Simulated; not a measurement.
# The cost of calculations on C4H2Se

C4H2Se has 7 atoms, and is taken here with a charge of +1 and with spin multiplicity 2. A run at the PBE0-D4/def2-TZVP level (184 basis functions) took 5.0 s, on 4 threads of an Arm Neoverse V1, building on an earlier run. Every run below took under ten seconds.

Neighbour distances: C–Se 1.83 Å, C–C 1.21 Å, C–H 1.08 Å. Single points, computed with an electronic-structure code. Settings: def2-TZVP (184 functions); unrestricted; no search from other starts; started from an earlier run. Hardware for each run: 4 threads of an Arm Neoverse V1.

| Method | Energy (hartree) | Wall time |
| --- | --- | --- |
| PBE-D4 | −2554.20900 | 3.3 s |
| r²SCAN-D4 | −2554.65191 | 8.0 s |
| PBE0-D4 | −2554.27922 | 5.0 s |

No ratio to PBE-D4 is drawn for r²SCAN-D4 or PBE0-D4, because of a start from an earlier run.

The PBE0-D4 run was launched with `dft run in.yaml --threads 4 --pin off --events-out ev --progress --plain --max-ram 3916MiB`.

Times are wall-clock times, each measured once on a shared host, where other jobs can slow it. The times of the program are those of a development build of December 2026. Results belong to these settings; their convergence is not shown here.
